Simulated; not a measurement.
# Timings for C2H5FOSi: PBE, CCSD(T) and more

C2H5FOSi (SMILES C=C(F)[SiH2]O) has 10 atoms, and is taken here as neutral and with spin multiplicity 1. A run at the CCSD(T)/def2-TZVPP level (236 basis functions) took 2.4 min, on 4 threads of an Arm Neoverse V1. Every run below took under five minutes.

Neighbour distances include: Si–O 1.64 Å, Si–C 1.88 Å, C–F 1.35 Å, C–C 1.32 Å. Single points, run with an electronic-structure code. Hardware for each run: 4 threads of an Arm Neoverse V1.

| Method | Basis | Energy (hartree) | Correlation energy (hartree) | HOMO–LUMO gap (eV) | Dipole (D) | Wall time | Notes |
| --- | --- | --- | --- | --- | --- | --- | --- |
| PBE-D4 | def2-TZVPP (236 functions) | −543.48937 | – | 5.19 | 1.75 | 2.3 s | also forces |
| r²SCAN-D4 | def2-TZVPP (236 functions) | −543.76441 | – | 5.63 | 1.82 | 4.7 s | also forces |
| B3LYP-D4 | def2-TZVPP (236 functions) | −543.95379 | – | 6.93 | 1.83 | 4.9 s | also forces |
| PBE0-D4 | def2-TZVPP (236 functions) | −543.52419 | – | 7.39 | – | 3.3 s |  |
| ωB97X-V | def2-TZVPP (236 functions) | −543.78627 | – | 11.94 | – | 8.0 s |  |
| B2PLYP | def2-TZVPP (236 functions) | −543.62348 | – | – | – | 6.0 s | 9 frozen orbitals |
| MP2 | def2-QZVPP (448 functions) | −543.04543 | −1.00150 | – | – | 28 s | 9 frozen orbitals |
| CCSD(T) | def2-TZVPP (236 functions) | −543.01957 | −0.99644 | – | – | 2.4 min | 9 frozen orbitals |

On like hardware and at like settings, r²SCAN-D4/def2-TZVPP took about 2.0 times as long as PBE-D4/def2-TZVPP, and B3LYP-D4/def2-TZVPP about 2.1 times. No ratio to PBE-D4/def2-TZVPP is drawn for the other higher levels, since the runs differ in settings.

The CCSD(T)/def2-TZVPP run was launched with `dft run in.yaml --threads 4 --pin off --events-out ev --progress --plain --max-ram 10444MiB`.

Each time is the wall time of a single run on a shared host, where other jobs can slow it. The times of the program are those of a development build of December 2026. Unless noted, its times include a search for a lower state from other starts. Results belong to these settings; their convergence is not shown here.
